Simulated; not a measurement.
ZrN2 at 10 levels of theory: results, times and hardware

ZrN2 has 3 atoms, and is taken here as neutral and with spin multiplicity 7, which need not be its ground state. A run at the CCSD(T)/def2-SVP level (59 basis functions) took 46 s, on 1 thread of an AMD EPYC 7R13 (Zen 3). Every run below took under a minute.

Neighbour distances: Zr–N 1.95 Å. Single points, run with an electronic-structure code. Settings: unrestricted; core potential.

Method   Basis                       Energy (hartree)  Correlation energy (hartree)  Wall time  Hardware                                            Notes
PBE      def2-SVP (59 functions)     −156.01747        –                             17 s       1 thread, AMD EPYC 7R13 (Zen 3)
revPBE   def2-SVP (59 functions)     −156.14660        –                             19 s       1 thread, AMD EPYC 7R13 (Zen 3)
r²SCAN   def2-SVP (59 functions)     −156.09398        –                             47 s       1 thread, AMD EPYC 7R13 (Zen 3)
HF       def2-SVP (59 functions)     −155.11880        –                             6.0 s      1 thread, AMD EPYC 7R13 (Zen 3)
B3LYP    def2-SVP (59 functions)     −156.13527        –                             9.0 s      1 thread, AMD EPYC 7R13 (Zen 3)
PBE0     def2-SVP (59 functions)     −155.98533        –                             9.5 s      1 thread, AMD EPYC 7R13 (Zen 3)
ωB97M-V  def2-SVP (59 functions)     −155.99487        –                             30 s       1 thread, AMD EPYC 7R13 (Zen 3)
B2PLYP   def2-SVP (59 functions)     −155.84890        –                             16 s       1 thread, AMD EPYC 7R13 (Zen 3)                     6 frozen orbitals
RPA@PBE  def2-SVP (59 functions)     −155.59167        −0.59141                      19 s       1 thread, AMD EPYC 7R13 (Zen 3)                     6 frozen orbitals
RPA@PBE  def2-TZVPP (118 functions)  −155.87346        −0.72258                      7.5 s      1 × NVIDIA H100 + 2 threads, AMD EPYC 7R13 (Zen 3)  6 frozen orbitals
CCSD(T)  def2-SVP (59 functions)     −155.41564        −0.29684                      46 s       1 thread, AMD EPYC 7R13 (Zen 3)                     6 frozen orbitals

No ratio to PBE/def2-SVP is drawn for the higher levels, because of different hardware or settings or searches for a lower state. The T1 diagnostic reaches 0.080, so coupled cluster is less dependable here than usual.

The CCSD(T)/def2-SVP run was launched with:
    dft run in.yaml --threads 1 --pin off --events-out ev --progress --plain --max-ram 2816MiB --backend cpu

Times are wall-clock times, each measured once on a host shared with other jobs, which makes it rough. Other jobs may have used the GPU too. The times of the program are those of a development build of December 2026. Unless noted, its times include a search for a lower state from other starts. The results hold for the settings shown, and need not be converged.
